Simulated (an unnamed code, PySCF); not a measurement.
C5H10SSi: results and run times by method

C5H10SSi (SMILES C=CCC(=C)S[SiH3]) has 17 atoms, and is taken here as neutral and with spin multiplicity 1.

Neighbour distances include: Si–S 2.15 Å, C–S 1.78 Å, C–C 1.32 to 1.50 Å, Si–H 1.45 to 1.46 Å. Single points, run with the unnamed code. Hardware for each run: 4 threads of an Arm Neoverse V1.

Method     Basis                     Energy (hartree)  Wall time  Notes
r²SCAN-D4  def2-SVP (156 functions)  −883.66229        2.5 s      no search from other starts
HF         STO-3G (53 functions)     −871.56891        0.22 s

No ratio is drawn from the two times, since the runs differ in settings.

Another geometry was used too. Neighbour distances include: Si–S 2.15 Å, C–S 1.79 Å, C–C 1.32 to 1.50 Å, Si–H 1.45 to 1.46 Å. NMR calculation with field gradients, run with PySCF 2.14.0 (with in-house routines). Settings: pcSseg-1 (183 functions); density fitting; PBE0. Result: mean C shielding 63.7 ppm, mean H shielding 26.76 ppm, HOMO–LUMO gap 6.34 eV.

The r²SCAN-D4/def2-SVP run was launched with:
    dft run input.yaml --threads 4 --pin off --max-ram 7830MiB --events-out events.jsonl --progress --plain --runs-dir runs

Times are wall-clock times, each measured once on a shared host, where other jobs can slow it. The times of the unnamed code are those of a development build of December 2026. Unless noted, its times include a search for a lower state from other starts. The results hold for the settings shown, and need not be converged.
